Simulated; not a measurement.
GeSiH4O2: results and run times by method

GeSiH4O2 has 8 atoms, and is taken here with a charge of +1 and with spin multiplicity 2. A run at the MP2/def2-SVP level (98 basis functions) finished in 5.4 s, on 1 thread of an Intel Xeon Platinum 8259CL (Cascade Lake). Every run below took under ten seconds.

Neighbour distances: Ge–O 1.73 Å, Si–O 1.75 Å, Si–H 1.48 to 1.49 Å, O–H 0.98 Å. Single points, run with an electronic-structure code. Settings: def2-SVP (98 functions); unrestricted. Hardware for each run: 1 thread of an Intel Xeon Platinum 8259CL (Cascade Lake).

Method  Energy (hartree)  Correlation energy (hartree)  Wall time  Notes
PBE     −2517.99361       –                             5.7 s
r²SCAN  −2518.50840       –                             9.3 s
HF      −2515.64559       –                             5.1 s
B3LYP   −2518.68121       –                             6.0 s
MP2     −2516.31158       −0.66599                      5.4 s      16 frozen orbitals

No ratio to PBE is drawn for r²SCAN, B3LYP or MP2, because of searches for a lower state.

The MP2 run was launched with:
    dft run job.yaml --threads 1 --pin off --max-ram 3480MiB --events-out events.jsonl --progress --plain --runs-dir runs

Each time is the wall time of a single run on a shared host, where other jobs can slow it. The times of the program are those of a development build of December 2026. Unless noted, its times include a search for a lower state from other starts. The results hold for the settings shown, and need not be converged.
